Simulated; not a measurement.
# Timings for CH10BN3O: revPBE and PBE0

CH10BN3O has 16 atoms, and is taken here as neutral and with spin multiplicity 1. A geometry optimisation at the PBE0-D4/def2-SVP level (134 basis functions) took 46 s, on 4 threads of an Arm Neoverse V1.

Neighbour distances at the start include: B–O 1.40 Å, C–N 1.45 Å, B–N 1.42 to 1.43 Å, O–H 0.96 Å. No bond of normal length joins BN2H5O and CH5N, which come within 2.21 Å. Geometry optimisation, computed with an electronic-structure code. Settings: def2-SVP (134 functions). PBE0-D4 took 46 s on 4 threads of an Arm Neoverse V1. Result: energy −308.00433 hartree, dipole 1.73 D.

Neighbour distances at the start include: B–O 1.39 Å, C–N 1.47 Å, B–N 1.44 to 1.50 Å, O–H 0.97 Å. No bond of normal length joins BN2H5O and CH5N, which come within 2.26 Å. Geometry optimisation, run with an electronic-structure code. Settings: def2-SVP (134 functions). revPBE took 15 s on 4 threads of an Intel Xeon Platinum 8488C (Sapphire Rapids). Result: energy −308.25119 hartree, dipole 1.53 D.

The PBE0-D4 run was launched with `dft run input.yaml --threads 4 --pin off --max-ram 5120MiB --backend cpu --events-out ev --progress --plain --runs-dir out`.

Each time is the wall time of a single run on a host shared with other jobs, which makes it rough. The times of the program are those of a development build of December 2026. Unless noted, its times include a search for a lower state from other starts. The results hold for the settings shown, and need not be converged.
